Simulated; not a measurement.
Be2Br2: results and run times by method

Be2Br2 has 4 atoms, and is taken here with a charge of +1 and with spin multiplicity 4, which need not be its ground state. A run at the CCSD(T)/def2-TZVPP level (134 basis functions) finished in 2.3 min, on 4 threads of an Intel Xeon at 2.5 GHz, building on an earlier run.

Neighbour distances: Be–Br 2.08 to 2.34 Å. Single points, run with an electronic-structure code. Settings: unrestricted; no search from other starts. Hardware for each run: 4 threads of an Intel Xeon at 2.5 GHz.

Method        Basis                       Energy (hartree)  Correlation energy (hartree)  Wall time  Notes
BLYP-D4       def2-TZVP (134 functions)   −5177.50143       –                             5.5 s      started from an earlier run
PBE-D4        def2-TZVP (134 functions)   −5176.62300       –                             4.6 s      started from an earlier run
r²SCAN-D4     def2-TZVP (134 functions)   −5177.40980       –                             9.5 s      started from an earlier run
HF            STO-3G (46 functions)       −5118.00859       –                             1.3 s
CAM-B3LYP-D4  def2-TZVP (134 functions)   −5177.65993       –                             13 s       started from an earlier run
PBE0-D4       def2-TZVP (134 functions)   −5176.80623       –                             11 s       started from an earlier run
r²SCAN0-D4    def2-TZVP (134 functions)   −5177.40299       –                             15 s       started from an earlier run
B2PLYP        def2-TZVP (134 functions)   −5176.65300       –                             12 s       18 frozen orbitals; started from an earlier run
MP2           def2-TZVP (134 functions)   −5174.42865       −0.62111                      6.5 s      18 frozen orbitals; started from an earlier run
RPA@PBE       def2-TZVP (134 functions)   −5174.78175       −1.02925                      6.0 s      18 frozen orbitals; started from an earlier run
CCSD(T)       def2-TZVPP (134 functions)  −5174.47776       −0.67022                      2.3 min    18 frozen orbitals; started from an earlier run

No ratio to PBE-D4/def2-TZVP is drawn for the higher levels, because of different settings or a start from an earlier run.

The CCSD(T)/def2-TZVPP run was launched with:
    dft run in.yaml --threads 4 --pin off --events-out ev --progress --plain --max-ram 3916MiB

Times are wall-clock times, each measured once on a shared host, where other jobs can slow it. The program was a development build of December 2026, and later builds may differ in speed. Results belong to these settings; their convergence is not shown here.
